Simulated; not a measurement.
# How long does full CI take for GaBH?

GaBH has 3 atoms, and is taken here as neutral and with spin multiplicity 6, which need not be its ground state. A run at the full CI/6-31G level (40 basis functions) took 1.7 min, on 1 thread of an AMD EPYC 7B13 (Zen 3). Every run below took under five minutes.

Neighbour distances: Ga–B 1.90 Å, Ga–H 1.54 Å. Single points, computed with an electronic-structure code. Settings: 6-31G (40 functions). Each one ran with 1 thread of an AMD EPYC 7B13 (Zen 3).

| Method | Energy (hartree) | Correlation energy (hartree) | Wall time | Notes |
| --- | --- | --- | --- | --- |
| LDA | −1946.17174 | – | 1.5 s | unrestricted |
| PBE | −1949.17045 | – | 2.8 s | unrestricted |
| r²SCAN | −1949.48161 | – | 6.0 s | unrestricted |
| HF | −1947.79983 | – | 1.2 s | unrestricted |
| B3LYP | −1949.54849 | – | 6.0 s | unrestricted |
| PBE0 | −1949.21920 | – | 4.4 s | unrestricted |
| ωB97M-V | −1949.36452 | – | 13 s | unrestricted |
| B2PLYP | −1949.03889 | – | 4.8 s | 15 frozen orbitals; unrestricted |
| RPA@PBE | −1947.90135 | −0.13241 | 3.9 s | 15 frozen orbitals; unrestricted |
| CCSD(T) | −1947.85583 | −0.05600 | 8.0 s | 15 frozen orbitals; unrestricted |
| CCSDT(Q) | −1947.85706 | −0.05721 | 17 s | 15 frozen orbitals; unrestricted |
| full CI | −1947.85664 | – | 1.7 min | 15 frozen orbitals; restricted open-shell |

No ratio to PBE is drawn for the higher levels, because of different settings or searches for a lower state. CCSDT(Q) lies 1.23 millihartree below CCSD(T). The T1 diagnostic reaches 0.067, so coupled cluster is less dependable here than usual.

The full CI run was launched with `dft run in.yaml --threads 1 --pin off --events-out ev --progress --plain --max-ram 2393MiB`.

Each time is the wall time of a single run on a shared host, where other jobs can slow it. The times of the program are those of a development build of December 2026. Unless noted, its times include a search for a lower state from other starts. Results belong to these settings; their convergence is not shown here.
